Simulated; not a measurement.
# CHO4S: results and run times by method

CHO4S (SMILES O=S=O.O=[C]O) has 7 atoms, and is taken here as neutral and with spin multiplicity 2. A geometry optimisation at the B3LYP-D4/def2-TZVPP level (211 basis functions) took 3.3 min, on 4 threads of an Arm Neoverse N1.

Neighbour distances at the start: S–O 1.48 to 1.52 Å, C–O 1.21 to 1.30 Å, O–H 1.03 Å. No bond of normal length joins SO2 and CHO2, which come within 1.61 Å. Geometry optimisations, computed with an electronic-structure code. Settings: unrestricted.

| Method | Basis | Energy (hartree) | Dipole (D) | Wall time | Hardware |
| --- | --- | --- | --- | --- | --- |
| PBE-D4 | def2-SVP (93 functions) | −736.82524 | 1.60 | 6.5 s | 4 threads, Intel Xeon Platinum 8488C (Sapphire Rapids) |
| r²SCAN-D4 | def2-TZVPP (211 functions) | −737.71776 | 1.44 | 4.9 min | 4 threads, Arm Neoverse N1 |
| HF | 6-31G* (96 functions) | −735.30821 | 1.99 | 30 s | 4 threads, Intel Xeon Platinum 8488C (Sapphire Rapids) |
| B3LYP-D4 | def2-TZVPP (211 functions) | −737.92140 | 1.90 | 3.3 min | 4 threads, Arm Neoverse N1 |
| PBE0-D4 | def2-TZVPP (211 functions) | −737.40205 | 1.74 | 87 s | 4 threads, Intel Xeon Platinum 8259CL (Cascade Lake) |

No ratio to PBE-D4/def2-SVP is drawn for r²SCAN-D4/def2-TZVPP, B3LYP-D4/def2-TZVPP or PBE0-D4/def2-TZVPP, since the runs differ in hardware and settings.

The B3LYP-D4/def2-TZVPP run was launched with `dft run input.yaml --threads 4 --pin off --max-ram 10240MiB --backend cpu --events-out ev --progress --plain --runs-dir out`.

Each time is the wall time of a single run on a host shared with other jobs, which makes it rough. The times of the program are those of a development build of December 2026. Unless noted, its times include a search for a lower state from other starts. The results hold for the settings shown, and need not be converged.
